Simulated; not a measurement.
How long does PBE0 take for CH2F2Mg?

CH2F2Mg (SMILES F[CH2][Mg][F]) has 6 atoms, and is taken here as neutral and with spin multiplicity 1. A geometry optimisation at the PBE0/def2-SVP level (70 basis functions) needed 31 s, on 1 thread of an Arm Neoverse N1. Every run below took under a minute.

Neighbour distances at the start: Mg–F 1.72 Å, Mg–C 2.08 Å, C–F 1.37 Å, C–H 1.09 Å. Geometry optimisations, run with an electronic-structure code. Settings: def2-SVP (70 functions).

Method  Energy (hartree)  Dipole (D)  Wall time  Hardware                         Notes
PBE-D4  −438.49178        2.68        47 s       1 thread, Intel Xeon at 2.7 GHz
PBE0    −438.50827        2.32        31 s       1 thread, Arm Neoverse N1        no search from other starts

No ratio is drawn from the two times, since the runs differ in hardware and settings.

The PBE0 run was launched with:
    dft run input.yaml --threads 1 --pin off --max-ram 2048MiB --backend cpu --events-out ev --progress --plain --runs-dir out

Times are wall-clock times, each measured once on a shared host, where other jobs can slow it. The program was a development build of December 2026, and later builds may differ in speed. Unless noted, its times include a search for a lower state from other starts. Results belong to these settings; their convergence is not shown here.
